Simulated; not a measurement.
# Timings for C4H6O: CAM-B3LYP, BHLYP and more

C4H6O (SMILES OC1=CCC1) has 11 atoms, and is taken here as neutral and with spin multiplicity 3, which need not be its ground state. A run at the BHLYP-D3(BJ)-ATM/aug-pcseg-2 level (368 basis functions) took 22 s, on 4 threads of an Arm Neoverse V2.

Neighbour distances: C–O 1.34 Å, C–C 1.34 to 1.56 Å, O–H 0.96 Å, C–H 1.08 to 1.09 Å. Single points, computed with an electronic-structure code. Each run used 4 threads of an Arm Neoverse V2.

| Method | Basis | Energy (hartree) | Dipole (D) | Wall time | Notes |
| --- | --- | --- | --- | --- | --- |
| BHLYP-D3(BJ)-ATM | aug-pcseg-2 (368 functions) | −230.99989 | – | 22 s | restricted open-shell |
| CAM-B3LYP-D3(BJ)-ATM | def2-TZVP (191 functions) | −231.02009 | – | 3.4 s | unrestricted |
| ωB97X | pcseg-2 (234 functions) | −231.07174 | 1.69 | 20 s | unrestricted; also forces |

No ratio to BHLYP-D3(BJ)-ATM/aug-pcseg-2 is drawn for CAM-B3LYP-D3(BJ)-ATM/def2-TZVP or ωB97X/pcseg-2, since the runs differ in settings.

The BHLYP-D3(BJ)-ATM/aug-pcseg-2 run was launched with `dft run in.yaml --threads 4 --pin off --events-out ev --progress --plain --max-ram 10444MiB`.

Each time is the wall time of a single run on a shared host, where other jobs can slow it. The times of the program are those of a development build of December 2026. Unless noted, its times include a search for a lower state from other starts. Results belong to these settings; their convergence is not shown here.
